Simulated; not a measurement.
Timings for CH3GaO: HF and r²SCAN

CH3GaO has 6 atoms, and is taken here as neutral and with spin multiplicity 1. A run at the r²SCAN-D4/def2-SVP level (75 basis functions) finished in 3.3 s, on 1 thread of an Intel Xeon at 2.5 GHz (Skylake/Cascade Lake).

Neighbour distances: Ga–O 1.81 Å, C–O 1.29 Å, C–H 1.13 Å. No bond of normal length joins CHGaO, H and H, which come within 0.80 Å. Single points, run with an electronic-structure code. Hardware for each run: 1 thread of an Intel Xeon at 2.5 GHz (Skylake/Cascade Lake).

Method     Basis                    Energy (hartree)  Wall time  Notes
r²SCAN-D4  def2-SVP (75 functions)  −2039.45457       3.3 s      no search from other starts
HF         STO-3G (31 functions)    −2013.67483       2.2 s

No cost ratio is given, since the runs differ in settings.

The r²SCAN-D4/def2-SVP run was launched with:
    dft run input.yaml --threads 1 --pin off --max-ram 2610MiB --events-out events.jsonl --progress --plain --runs-dir runs

Times are wall-clock times, each measured once on a host shared with other jobs, which makes it rough. The program was a development build of December 2026, and later builds may differ in speed. Unless noted, its times include a search for a lower state from other starts. The results hold for the settings shown, and need not be converged.
